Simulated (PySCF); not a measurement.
Timings for C5H9FS2: WP04 and PBE0

C5H9FS2 (SMILES CCC(F)SC(C)=S) has 17 atoms, and is taken here as neutral and with spin multiplicity 1. A run at the PBE0/def2-SVP level (165 basis functions) needed 12 s in PySCF, on 1 thread of an Intel Xeon Platinum 8488C (Sapphire Rapids). Every run below took under a minute.

Neighbour distances: C–S 1.63 to 1.84 Å, C–F 1.36 Å, C–C 1.49 to 1.52 Å, C–H 1.09 to 1.10 Å. NMR calculation, computed with PySCF 2.14.0 (with in-house routines). Settings: pcSseg-1 (195 functions); density fitting; continuum solvent, chloroform. WP04 took 30 s on 1 thread of an Intel Xeon Platinum 8488C (Sapphire Rapids). Result: mean C shielding 81.9 ppm, mean H shielding 29.42 ppm, HOMO–LUMO gap 3.63 eV.

The geometry is the same as above. Single point, computed with PySCF 2.14.0 (with in-house routines). Settings: def2-SVP (165 functions); density fitting; continuum solvent, chloroform. PBE0 took 12 s on 1 thread of an Intel Xeon Platinum 8488C (Sapphire Rapids). Result: energy −1091.09245 hartree, HOMO–LUMO gap 4.66 eV, dipole 1.83 D.

Each time is the wall time of a single run on a host shared with other jobs, which makes it rough. Results belong to these settings; their convergence is not shown here.
